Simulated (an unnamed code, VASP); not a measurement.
# What LDA and r²SCAN cost for Au3Tl

The system is a crystal of composition Au3Tl. A run at the r²SCAN level (4 atoms, 6×6×6 k mesh) needed 2.1 min in VASP, with 1 MPI rank on an Intel Xeon. Every run below took under five minutes.

Cell: 4 atoms, space group Pm-3m, edges of 4.326 Å, angles of 90°, 20.24 Å³ per atom. Single points, run with VASP 6.6.1. Settings: no spin polarisation.

| Method | Basis | k mesh | Gap (eV) | Pressure (GPa) | Wall time | Hardware | Notes |
| --- | --- | --- | --- | --- | --- | --- | --- |
| LDA | PAW (Au, Tl_d), 500 eV | 8×8×8 | none | −10.7 | 35 s | 1 MPI rank, Intel Xeon | also fields on a grid |
| PBEsol | PAW (Au, Tl_d), 520 eV | 6×6×6 | none | −8.0 | 51 s | 1 MPI rank, Intel Xeon Platinum 8259CL (Cascade Lake) | also fields on a grid |
| r²SCAN | PAW (Au, Tl_d), 550 eV | 6×6×6 | none | −4.0 | 2.1 min | 1 MPI rank, Intel Xeon |  |

No ratio to LDA is drawn for r²SCAN, since the runs differ in settings. The time of r²SCAN includes a first step with PBE, which took 33 s.

Starting cell: 4 atoms, space group Pm-3m, edges of 4.076 Å, angles of 90°, 16.93 Å³ per atom. Relaxation of cell and atoms, computed with the unnamed code. Settings: plane waves to 500 eV with PAW; a 6×6×6 k mesh; no spin polarisation; r²SCAN. Result: relaxed volume 19.38 Å³/atom, no gap.

Each step of the r²SCAN (VASP) run was launched with `mpirun -np 1 vasp_std > vasp.out`.

Times are wall-clock times, each measured once on a host shared with other jobs, which makes it rough. Results belong to these settings; their convergence is not shown here.
